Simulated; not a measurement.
# C8H16: results and run times by method

C8H16 (SMILES CCC=CC(C)(C)C) has 24 atoms, and is taken here as neutral and with spin multiplicity 3, which need not be its ground state. A run at the CAM-B3LYP/cc-pVTZ level (464 basis functions) needed 14 s, on one NVIDIA H100 GPU and 4 threads of an AMD EPYC 7R13 (Zen 3). Every run below took under a minute.

Neighbour distances: C–C 1.33 to 1.53 Å, C–H 1.09 to 1.10 Å. Single point with forces, run with an electronic-structure code. Settings: cc-pVTZ (464 functions); unrestricted. CAM-B3LYP took 14 s on one NVIDIA H100 GPU and 4 threads of an AMD EPYC 7R13 (Zen 3). Result: energy −314.22671 hartree, dipole 0.17 D.

Neighbour distances: C–C 1.33 to 1.53 Å, C–H 1.09 to 1.10 Å. Single point with forces, computed with an electronic-structure code. Settings: aug-cc-pVDZ (328 functions); unrestricted. wPBEh took 4.0 s on one NVIDIA H100 GPU and 4 threads of an AMD EPYC 7R13 (Zen 3). Result: energy −313.98019 hartree, dipole 0.09 D.

The CAM-B3LYP/cc-pVTZ run was launched with `dft run in.yaml --threads 4 --pin off --events-out ev --progress --plain --max-ram 66560MiB --backend cuda --devices 0, --max-vram 37GiB`.

Times are wall-clock times, each measured once on a host shared with other jobs, which makes it rough. Other jobs may have used the GPU too. The program was a development build of December 2026, and later builds may differ in speed. Unless noted, its times include a search for a lower state from other starts. The results hold for the settings shown, and need not be converged.
